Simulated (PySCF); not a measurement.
# How long does PBE0 take for C5H7NO?

C5H7NO (SMILES C=C(C#N)OCC) has 14 atoms, and is taken here as neutral and with spin multiplicity 1. An NMR calculation at the PBE0/6-31G* level (112 basis functions) took 12 s in PySCF, on 1 thread of an Intel Xeon Platinum 8375C (Ice Lake). Every run below took under a minute.

Neighbour distances: C–O 1.36 to 1.42 Å, C–N 1.15 Å, C–C 1.34 to 1.52 Å, C–H 1.07 to 1.10 Å. NMR calculations, computed with PySCF 2.14.0 (with in-house routines). Settings: density fitting. Each one ran with 1 thread of an Intel Xeon Platinum 8375C (Ice Lake).

| Method | Basis | Mean C shielding (ppm) | Mean H shielding (ppm) | HOMO–LUMO gap (eV) | Wall time | Notes |
| --- | --- | --- | --- | --- | --- | --- |
| LDA | pcJ-1 (259 functions) | 86.9 | 27.94 | 3.82 | 41 s |  |
| PBE0 | 6-31G* (112 functions) | 111.8 | 29.16 | 6.08 | 12 s |  |
| mPW1PW91 | pcSseg-1 (154 functions) | 93.2 | 28.43 | 6.01 | 22 s | also field gradients |

No ratio to LDA/pcJ-1 is drawn for PBE0/6-31G* or mPW1PW91/pcSseg-1, since the runs differ in settings.

Times are wall-clock times, each measured once on a host shared with other jobs, which makes it rough. The results hold for the settings shown, and need not be converged.
